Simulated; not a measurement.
# The cost of calculations on CH4AsO2

CH4AsO2 (SMILES O=C[O-].[AsH3]) has 8 atoms, and is taken here with a charge of −1 and with spin multiplicity 1. A run at the CCSD(T)/def2-SVP level (94 basis functions) needed 14 s, on 1 thread of an Intel Xeon at 2.7 GHz.

Neighbour distances: C–O 1.22 to 1.24 Å, As–H 1.48 to 1.60 Å, C–H 1.17 Å. No bond of normal length joins CHO2 and AsH3, which come within 2.24 Å. Single points, run with an electronic-structure code. Settings: def2-SVP (94 functions). Each run used 1 thread of an Intel Xeon at 2.7 GHz.

| Method | Energy (hartree) | Correlation energy (hartree) | Wall time | Notes |
| --- | --- | --- | --- | --- |
| BLYP | −2426.44126 | – | 2.9 s |  |
| PBE-D4 | −2425.90410 | – | 2.1 s |  |
| B97M-V | −2425.97947 | – | 6.0 s |  |
| r²SCAN+rVV10 | −2426.24628 | – | 5.1 s |  |
| HF | −2423.69354 | – | 1.4 s |  |
| B3LYP-D4 | −2426.49426 | – | 3.6 s |  |
| PBE0 | −2425.96110 | – | 2.7 s |  |
| ωB97M-V | −2426.24144 | – | 9.9 s |  |
| B2PLYP | −2425.87623 | – | 4.5 s | 12 frozen orbitals |
| MP2 | −2424.44816 | −0.75461 | 2.4 s | 12 frozen orbitals |
| RPA@PBE | −2424.79281 | −1.15660 | 4.5 s | 12 frozen orbitals |
| CCSD(T) | −2424.49450 | −0.80095 | 14 s | 12 frozen orbitals |

At the same numerical settings on the same kind of machine, ωB97M-V took about 4.8 times as long as PBE-D4, B2PLYP about 2.2 times and MP2 about 1.1 times. No ratio to PBE-D4 is drawn for RPA@PBE or CCSD(T), because of different settings or searches for a lower state. MP2 gives 94 % of the correlation energy of CCSD(T).

The CCSD(T) run was launched with `dft run molecule.yaml --threads 1 --pin off --max-ram 2610MiB --events-out events.jsonl --progress --plain --runs-dir runs`.

Each time is the wall time of a single run on a host shared with other jobs, which makes it rough. The times of the program are those of a development build of December 2026. Unless noted, its times include a search for a lower state from other starts. The results hold for the settings shown, and need not be converged.
